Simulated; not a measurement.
# The cost of calculations on GeN2H

GeN2H has 4 atoms, and is taken here as neutral and with spin multiplicity 2. A run at the CCSD/cc-pVDZ level (60 basis functions) needed 11 s, on 1 thread of an Arm Neoverse V1.

Neighbour distances: Ge–N 1.79 Å, Ge–H 1.53 Å. Single points, computed with an electronic-structure code. Settings: cc-pVDZ (60 functions). Each run used 1 thread of an Arm Neoverse V1.

| Method | Energy (hartree) | Correlation energy (hartree) | Dipole (D) | Wall time | Notes |
| --- | --- | --- | --- | --- | --- |
| PBE | −2186.40433 | – | – | 25 s | unrestricted |
| r²SCAN | −2186.77836 | – | 2.10 | 71 s | unrestricted; also forces |
| HF | −2184.64742 | – | – | 9.0 s | unrestricted |
| B3LYP | −2186.88424 | – | – | 14 s | unrestricted |
| CAM-B3LYP | −2186.90319 | – | – | 20 s | unrestricted |
| ωB97M-V | −2186.67774 | – | 2.34 | 86 s | unrestricted; also forces |
| PBE-QIDH | −2186.00635 | – | – | 29 s | 16 frozen orbitals; unrestricted |
| MP2 | −2184.93275 | −0.28534 | – | 17 s | 16 frozen orbitals; unrestricted; also forces |
| RPA@PBE | −2185.16833 | −0.60684 | – | 24 s | 16 frozen orbitals; unrestricted |
| CCSD | −2184.93216 | −0.39653 | – | 11 s | 16 frozen orbitals; restricted open-shell; no search from other starts |

No ratio to PBE is drawn for the higher levels, because of different settings or searches for a lower state. ⟨S²⟩ of the unrestricted determinant reaches 2.26, against 0.75 for a pure spin state. The T1 diagnostic reaches 0.083, so coupled cluster is less dependable here than usual.

The CCSD run was launched with `dft run in.yaml --threads 1 --pin off --events-out ev --progress --plain --max-ram 2393MiB`.

Times are wall-clock times, each measured once on a host shared with other jobs, which makes it rough. The times of the program are those of a development build of December 2026. Unless noted, its times include a search for a lower state from other starts. Results belong to these settings; their convergence is not shown here.
